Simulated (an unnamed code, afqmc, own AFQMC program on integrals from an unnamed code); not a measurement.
# Timings for CH3F2Ta: PBE, CCSD(T) and more

CH3F2Ta has 7 atoms, and is taken here as neutral and with spin multiplicity 3, which need not be its ground state. A run at the CCSD(T)/def2-QZVPP level (342 basis functions) finished in 44 s in the unnamed code, on one NVIDIA H100 GPU and 1 thread of an AMD EPYC 7R13 (Zen 3).

Neighbour distances: Ta–F 1.88 Å, Ta–C 2.15 Å, C–H 1.11 Å. Single points, computed with the unnamed code. Settings: unrestricted; core potential. Hardware for each run: one NVIDIA H100 GPU and 1 thread of an AMD EPYC 7R13 (Zen 3).

| Method | Basis | Energy (hartree) | Correlation energy (hartree) | Wall time | Notes |
| --- | --- | --- | --- | --- | --- |
| PBE | def2-TZVP (151 functions) | −296.59534 | – | 4.9 s |  |
| r²SCAN | def2-TZVP (151 functions) | −296.73648 | – | 6.0 s |  |
| B3LYP | def2-TZVP (151 functions) | −296.83392 | – | 6.0 s |  |
| PBE0 | def2-TZVP (151 functions) | −296.55497 | – | 7.0 s |  |
| ωB97M-V | def2-TZVP (151 functions) | −296.64442 | – | 8.0 s |  |
| B2PLYP | def2-TZVP (151 functions) | −296.47600 | – | 7.0 s | 7 frozen orbitals |
| CCSD(T) | def2-TZVPP (191 functions) | −295.96392 | −0.85168 | 13 s | 7 frozen orbitals |
| CCSD(T) | def2-QZVPP (342 functions) | −296.03999 | −0.91554 | 44 s | 7 frozen orbitals |

No ratio to PBE/def2-TZVP is drawn for the higher levels, because of different settings or searches for a lower state.

The geometry is the same as above. Single point, run with afqmc (an in-house AFQMC program). Settings: def2-SVP (89 functions); unrestricted; 26 correlated electrons; integrals made beforehand. AFQMC/CISD (phaseless, with the CISD trial state; statistical error 0.27 millihartree) result: energy −295.45927 hartree.

The CCSD(T)/def2-QZVPP run was launched with `dft run in.yaml --threads 1 --pin off --events-out ev --progress --plain --max-ram 24576MiB --backend cuda --devices 0, --max-vram 18GiB`.

Each time is the wall time of a single run on a host shared with other jobs, which makes it rough. Other jobs may have used the GPU too. The times of the unnamed code are those of a development build of December 2026. Unless noted, its times include a search for a lower state from other starts. Results belong to these settings; their convergence is not shown here.
